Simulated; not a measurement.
# Al2SiH5F: results and run times by method

Al2SiH5F has 9 atoms, and is taken here as neutral and with spin multiplicity 1. A run at the r²SCAN-D4/def2-SVP level (93 basis functions) took 4.5 s, on 1 thread of an Intel Xeon at 2.5 GHz (Skylake/Cascade Lake).

Neighbour distances: Al–Si 2.53 to 2.61 Å, Al–Al 2.88 Å, Al–F 1.78 to 1.79 Å, Al–H 1.54 to 1.64 Å. Single points, computed with an electronic-structure code. Hardware for each run: 1 thread of an Intel Xeon at 2.5 GHz (Skylake/Cascade Lake).

| Method | Basis | Energy (hartree) | Wall time | Notes |
| --- | --- | --- | --- | --- |
| r²SCAN-D4 | def2-SVP (93 functions) | −876.73560 | 4.5 s | no search from other starts |
| HF | STO-3G (37 functions) | −864.53347 | 0.70 s |  |

No ratio is drawn from the two times, since the runs differ in settings.

The r²SCAN-D4/def2-SVP run was launched with `dft run input.yaml --threads 1 --pin off --max-ram 2610MiB --events-out events.jsonl --progress --plain --runs-dir runs`.

Times are wall-clock times, each measured once on a host shared with other jobs, which makes it rough. The program was a development build of December 2026, and later builds may differ in speed. Unless noted, its times include a search for a lower state from other starts. Results belong to these settings; their convergence is not shown here.
